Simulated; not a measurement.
# C2H6O2Si: results and run times by method

C2H6O2Si has 11 atoms, and is taken here as neutral and with spin multiplicity 3, which need not be its ground state. A run at the PBE0-D4/def2-TZVP level (197 basis functions) took 4.2 s, on 4 threads of an Arm Neoverse V2.

Neighbour distances include: Si–O 1.72 Å, C–O 1.21 to 1.35 Å, C–C 1.50 Å, Si–H 1.49 Å. Single points, run with an electronic-structure code. Settings: def2-TZVP (197 functions); unrestricted; no search from other starts. Each one ran with 4 threads of an Arm Neoverse V2.
- PBE-D4 (started from an earlier run): 2.6 s; energy −519.31496 hartree
- r²SCAN-D4 (started from an earlier run): 6.0 s; energy −519.58346 hartree
- PBE0-D4: 4.2 s; energy −519.35141 hartree

No ratio to PBE-D4 is drawn for r²SCAN-D4 or PBE0-D4, because of different settings or a start from an earlier run.

The PBE0-D4 run was launched with `dft run in.yaml --threads 4 --pin off --events-out ev --progress --plain --max-ram 3916MiB`.

Each time is the wall time of a single run on a host shared with other jobs, which makes it rough. The program was a development build of December 2026, and later builds may differ in speed. The results hold for the settings shown, and need not be converged.
